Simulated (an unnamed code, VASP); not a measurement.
# What PBE and r²SCAN cost for NaTcO3

The system is a crystal of composition NaTcO3. A relaxation of cell and atoms at the r²SCAN level (5 atoms, 5×5×5 k mesh) needed 59 s in VASP, with 1 MPI rank on an Intel Xeon 6975P-C (Granite Rapids).

Starting cell: 5 atoms, space group Pm-3m, edges of 3.820 Å, angles of 90°, 11.15 Å³ per atom. Relaxation of cell and atoms, computed with VASP 6.6.1. Settings: plane waves to 600 eV with PAW (Na_pv, O, Tc_pv); a 5×5×5 k mesh; no spin polarisation. r²SCAN took 59 s with 1 MPI rank on an Intel Xeon 6975P-C (Granite Rapids). Result: relaxed volume 11.10 Å³/atom, no gap.

The time of r²SCAN includes a first step with PBE, which took 6.3 s.

Another cell: 5 atoms, space group Pm-3m, edges of 3.815 Å, angles of 90°, 11.11 Å³ per atom. Single point with forces and stress, run with the unnamed code. Settings: plane waves to 500 eV with PAW; a 7×7×7 k mesh; no spin polarisation; PBE. Result: no gap, pressure 6.4 GPa.

Each step of the r²SCAN run was launched with `mpirun -np 1 vasp_std > vasp.out`.

Each time is the wall time of a single run on a shared host, where other jobs can slow it. The results hold for the settings shown, and need not be converged.
